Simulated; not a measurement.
# How long does r²SCAN take for ZnSiPH2?

ZnSiPH2 has 5 atoms, and is taken here as neutral and with spin multiplicity 2. A run at the r²SCAN-D4/def2-SVP level (77 basis functions) finished in 5.7 s, on 1 thread of an Arm Neoverse V1.

Neighbour distances include: Zn–P 2.80 Å, Zn–Si 2.39 Å, Si–P 2.15 Å, Zn–H 1.60 Å. Single points, run with an electronic-structure code. Settings: unrestricted. Each one ran with 1 thread of an Arm Neoverse V1.
- r²SCAN-D4 (def2-SVP, 77 functions; no search from other starts): 5.7 s; energy −2410.82826 hartree
- HF (STO-3G, 38 functions): 15 s; energy −2381.05085 hartree

No cost ratio is given, since the runs differ in settings. ⟨S²⟩ of the unrestricted determinant reaches 2.24, against 0.75 for a pure spin state.

The r²SCAN-D4/def2-SVP run was launched with `dft run input.yaml --threads 1 --pin off --max-ram 2610MiB --events-out events.jsonl --progress --plain --runs-dir runs`.

Each time is the wall time of a single run on a host shared with other jobs, which makes it rough. The program was a development build of December 2026, and later builds may differ in speed. Unless noted, its times include a search for a lower state from other starts. Results belong to these settings; their convergence is not shown here.
